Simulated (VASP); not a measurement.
# Timings for NdHf: PBE and r²SCAN

The system is a crystal of composition NdHf. A run at the r²SCAN level (2 atoms, 5×5×3 k mesh) took 4.8 min in VASP, with 1 MPI rank on an Intel Xeon Platinum 8259CL (Cascade Lake).

Cell: 2 atoms, space group P-6m2, edges of 3.383, 3.383 and 5.592 Å, angles of 90°, 90° and 120°, 27.71 Å³ per atom. Single points with forces and stress, computed with VASP 6.6.1.

| Method | Basis | k mesh | Gap (eV) | Pressure (GPa) | Net moment (μB) | Wall time | Hardware | Notes |
| --- | --- | --- | --- | --- | --- | --- | --- | --- |
| PBE | PAW (Hf_pv, Nd), 600 eV | 9×9×5 | none | −8.0 | – | 59 s | 1 MPI rank, AMD EPYC (Zen 5) | no spin polarisation |
| r²SCAN | PAW (Hf_pv, Nd), 800 eV | 5×5×3 | none | −2.4 | 3.38 | 4.8 min | 1 MPI rank, Intel Xeon Platinum 8259CL (Cascade Lake) | spin-polarised; also populations |

No cost ratio is given, since the runs differ in hardware and settings. The time of r²SCAN includes a first step with PBE, which took 1.7 min.

Each step of the r²SCAN run was launched with `mpirun -np 1 vasp_std > vasp.out`.

Times are wall-clock times, each measured once on a host shared with other jobs, which makes it rough. Some runs may not have reached the lowest state. Results belong to these settings; their convergence is not shown here.
